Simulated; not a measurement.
# MnGa31P32 at 2 levels of theory: results, times and hardware

The system is a supercell of composition MnGa31P32. A run at the HSE06 level (64 atoms, 1×1×1 shifted k mesh) took 38 s, on one NVIDIA GB300 GPU and 8 threads of an Arm Neoverse V2. Every run below took under a minute.

Cell: 64 atoms, edges of 10.877 Å, angles of 90°, 20.11 Å³ per atom. Single points with forces, populations and analysis of states, computed with an electronic-structure code. Settings: a 1×1×1 shifted k mesh; no spin polarisation; symmetry off. Each run used one NVIDIA GB300 GPU and 8 threads of an Arm Neoverse V2.

| Method | Basis | Gap (eV) | Largest force (eV/Å) | Wall time |
| --- | --- | --- | --- | --- |
| r²SCAN | PAW, 500 eV | 1.06 | 0.432 | 5.8 s |
| HSE06 | PAW, 420 eV | 2.08 | 0.751 | 38 s |

No cost ratio is given, since the runs differ in settings.

The HSE06 run was launched with `dft run in.yaml --threads 8 --pin off --max-ram 118750MiB --runs-dir r --events-out ev --progress --plain --backend cuda --devices 0,`.

Each time is the wall time of a single run on a host shared with other jobs, which makes it rough. Other jobs may have used the GPU too. The program was a development build of December 2026, and later builds may differ in speed. Gaps lie between the cell's highest filled and lowest empty level on the k mesh. Results belong to these settings; their convergence is not shown here.
